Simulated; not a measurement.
# What LDA and r²SCAN cost for TcTe2

The system is a crystal of composition TcTe2. A run at the r²SCAN+U level (3 atoms, 5×5×4 k mesh) took 14 s, on 2 threads of an AMD EPYC 9R45 (Zen 5).

Cell: 3 atoms, space group C2/m, edges of 4.158, 4.158 and 4.999 Å, angles of 90°, 90° and 63°, 25.67 Å³ per atom. Single points with forces and stress, computed with an electronic-structure code. Settings: a 5×5×4 k mesh; spin-polarised.

| Method | Basis | Gap (eV) | Pressure (GPa) | Largest force (eV/Å) | Net moment (μB) | Wall time | Hardware | Notes |
| --- | --- | --- | --- | --- | --- | --- | --- | --- |
| LDA+U | PAW, 600 eV | none | −1.2 | 0.094 | 0.00 | 4.3 s | 2 threads, Intel Xeon 6975P-C (Granite Rapids) | U = 8 eV on Tc; total moment held; also populations |
| PBEsol+U | PAW, 500 eV | none | −1.3 | 1.201 | 2.53 | 3.6 s | 2 threads, AMD EPYC 9R45 (Zen 5) | U = 2 eV on Tc |
| r²SCAN+U | PAW, 500 eV | none | 10.5 | 1.103 | 3.17 | 14 s | 2 threads, AMD EPYC 9R45 (Zen 5) | U = 5 eV on Tc |

No ratio to LDA+U is drawn for r²SCAN+U, since the runs differ in hardware and settings.

The r²SCAN+U run was launched with `dft run input.yaml --threads 2 --pin off --max-ram 5632MiB --backend cpu --events-out ev --progress --plain --runs-dir out`.

Each time is the wall time of a single run on a host shared with other jobs, which makes it rough. The program was a development build of December 2026, and later builds may differ in speed. With spin, its times can include a search for a lower state. Some runs may not have reached the lowest state. The results hold for the settings shown, and need not be converged.
